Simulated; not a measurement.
# CH5BF3N at 3 levels of theory: results, times and hardware

CH5BF3N (SMILES FC[NH2+][BH-](F)F) has 11 atoms, and is taken here as neutral and with spin multiplicity 1. A run at the CCSD(T)/def2-SVP level (109 basis functions) finished in 19 s, on 2 threads of an Arm Neoverse V1. Every run below took under a minute.

Neighbour distances include: C–F 1.36 Å, B–F 1.38 Å, C–N 1.45 Å, B–N 1.69 Å. Single points, run with an electronic-structure code. Hardware for each run: 2 threads of an Arm Neoverse V1.

| Method | Basis | Energy (hartree) | Correlation energy (hartree) | Wall time | Notes |
| --- | --- | --- | --- | --- | --- |
| MP2 | def2-TZVPP (256 functions) | −419.79320 | −1.24880 | 7.5 s | 6 frozen orbitals |
| CCSD(T) | def2-SVP (109 functions) | −419.05150 | −1.01843 | 19 s | 6 frozen orbitals |

No ratio is drawn from the two times, since the runs differ in settings.

Another geometry was used too. Neighbour distances include: C–F 1.37 Å, B–F 1.36 Å, C–N 1.45 Å, B–N 1.74 Å. Single point, computed with an electronic-structure code. Settings: def2-SVP (109 functions); no search from other starts. r²SCAN-D4 took 2.4 s on 2 threads of an Arm Neoverse V1. Result: energy −419.85224 hartree, HOMO–LUMO gap 8.04 eV.

The CCSD(T)/def2-SVP run was launched with `dft run input.yaml --threads 2 --pin off --max-ram 5220MiB --events-out events.jsonl --progress --plain --runs-dir runs`.

Each time is the wall time of a single run on a host shared with other jobs, which makes it rough. The program was a development build of December 2026, and later builds may differ in speed. Unless noted, its times include a search for a lower state from other starts. Results belong to these settings; their convergence is not shown here.
